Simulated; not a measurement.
What HF and r²SCAN cost for CH3AgNNa

CH3AgNNa has 7 atoms, and is taken here as neutral and with spin multiplicity 1. A run at the r²SCAN-D4/def2-SVP level (89 basis functions) needed 2.0 s, on 2 threads of an Arm Neoverse V1. Every run below took under ten seconds.

Neighbour distances include: Na–Ag 2.98 Å, Ag–C 2.00 Å, Na–N 2.15 Å, Na–C 2.36 Å. Single points, computed with an electronic-structure code. Each run used 2 threads of an Arm Neoverse V1.

Method     Basis                    Energy (hartree)  Wall time  Notes
r²SCAN-D4  def2-SVP (89 functions)  −403.69514        2.0 s      no search from other starts; core potential
HF         STO-3G (49 functions)    −5399.38394       0.42 s

No cost ratio is given, since the runs differ in settings.

The r²SCAN-D4/def2-SVP run was launched with:
    dft run input.yaml --threads 2 --pin off --max-ram 4350MiB --events-out events.jsonl --progress --plain --runs-dir runs

Each time is the wall time of a single run on a shared host, where other jobs can slow it. The times of the program are those of a development build of December 2026. Unless noted, its times include a search for a lower state from other starts. The results hold for the settings shown, and need not be converged.
